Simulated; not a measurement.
# CH6AlMgSi at 3 levels of theory: results, times and hardware

CH6AlMgSi has 10 atoms, and is taken here as neutral and with spin multiplicity 2. A run at the CCSD(T)/def2-SVP level (98 basis functions) needed 36 s, on 2 threads of an Intel Xeon at 2.5 GHz (Skylake/Cascade Lake). Every run below took under a minute.

Neighbour distances include: Al–Si 2.62 Å, Mg–Si 2.63 Å, Mg–Al 2.98 Å, Si–C 1.89 Å. Single points, computed with an electronic-structure code. Settings: unrestricted. Hardware for each run: 2 threads of an Intel Xeon at 2.5 GHz (Skylake/Cascade Lake).

| Method | Basis | Energy (hartree) | Correlation energy (hartree) | Dipole (D) | Wall time | Notes |
| --- | --- | --- | --- | --- | --- | --- |
| PBE0 | def2-TZVPD (212 functions) | −773.29876 | – | 1.82 | 27 s | also forces |
| MP2 | def2-TZVPP (231 functions) | −772.37478 | −0.57603 | – | 18 s | 12 frozen orbitals |
| CCSD(T) | def2-SVP (98 functions) | −771.90596 | −0.41157 | – | 36 s | 12 frozen orbitals |

No ratio to PBE0/def2-TZVPD is drawn for MP2/def2-TZVPP or CCSD(T)/def2-SVP, since the runs differ in settings.

The CCSD(T)/def2-SVP run was launched with `dft run input.yaml --threads 2 --pin off --max-ram 4350MiB --events-out events.jsonl --progress --plain --runs-dir runs`.

Each time is the wall time of a single run on a host shared with other jobs, which makes it rough. The program was a development build of December 2026, and later builds may differ in speed. Unless noted, its times include a search for a lower state from other starts. Results belong to these settings; their convergence is not shown here.
